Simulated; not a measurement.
# MnSi128C127: results and run times by method

The system is a supercell of composition MnSi128C127 with a charge of −1 per cell. A run at the HSE06 level (256 atoms, 1×1×1 shifted k mesh) took 3.3 min, on one NVIDIA GB200 GPU and 8 threads of an Arm Neoverse V2.

Cell: 256 atoms, edges of 12.312, 10.663 and 20.152 Å, angles of 90°, 10.33 Å³ per atom. Single point with forces, populations and analysis of states, computed with an electronic-structure code. Settings: plane waves to 420 eV with PAW; a 1×1×1 shifted k mesh; no spin polarisation; symmetry off. HSE06 took 3.3 min on one NVIDIA GB200 GPU and 8 threads of an Arm Neoverse V2. Result: gap 1.88 eV, largest force 0.220 eV/Å.

Starting cell: 256 atoms, edges of 12.312, 10.663 and 20.152 Å, angles of 90°, 10.33 Å³ per atom. Its atoms' positions may differ from those above. Relaxation of the atoms, computed with an electronic-structure code. Further output: populations. Settings: plane waves to 420 eV with PAW; a 1×1×1 shifted k mesh; no spin polarisation; symmetry off. PBEsol took 15 s on one NVIDIA GB200 GPU and 8 threads of an Arm Neoverse V2. Result: gap 0.78 eV.

The HSE06 run was launched with `dft run in.yaml --threads 8 --pin off --max-ram 118750MiB --runs-dir r --events-out ev --progress --plain --backend cuda --devices 0, --max-vram 170GiB`.

Times are wall-clock times, each measured once on a shared host, where other jobs can slow it. Other jobs may have used the GPU too. The times of the program are those of a development build of December 2026. Gaps lie between the cell's highest filled and lowest empty level on the k mesh. The results hold for the settings shown, and need not be converged.
